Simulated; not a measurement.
# Timings for CHInOSi: r²SCAN, CCSD(T) and more

CHInOSi (SMILES C1=[Si-][In+][O]1) has 5 atoms, and is taken here as neutral and with spin multiplicity 3, which need not be its ground state. A run at the CCSD(T)/def2-TZVP level (155 basis functions) needed 4.1 min, on 1 thread of an Intel Xeon 6975P-C (Granite Rapids). Every run below took under five minutes.

Neighbour distances include: In–Si 2.85 Å, In–O 2.31 Å, Si–C 1.86 Å, C–O 1.29 Å. Single points, run with an electronic-structure code. Settings: unrestricted. Hardware for each run: 1 thread of an Intel Xeon 6975P-C (Granite Rapids).
- r²SCAN-D4 (def2-SVP, 77 functions; no search from other starts; core potential): 2.7 s; energy −593.30914 hartree
- HF (STO-3G, 47 functions): 5.7 s; energy −6080.20602 hartree

No ratio is drawn from the two times, since the runs differ in settings. ⟨S²⟩ of the unrestricted determinant reaches 2.33, against 2.00 for a pure spin state.

Another geometry was used too. Neighbour distances include: In–Si 3.01 Å, In–O 2.42 Å, Si–C 1.90 Å, C–O 1.27 Å. Single point, computed with an electronic-structure code. Settings: def2-TZVP (155 functions); unrestricted; core potential. CCSD(T) (11 frozen orbitals) took 4.1 min on 1 thread of an Intel Xeon 6975P-C (Granite Rapids). Result: energy −592.23991 hartree, correlation energy −0.76983 hartree.

The CCSD(T)/def2-TZVP run was launched with `dft run input.yaml --threads 1 --pin off --max-ram 2610MiB --events-out events.jsonl --progress --plain --runs-dir runs`.

Each time is the wall time of a single run on a host shared with other jobs, which makes it rough. The times of the program are those of a development build of December 2026. Unless noted, its times include a search for a lower state from other starts. The results hold for the settings shown, and need not be converged.
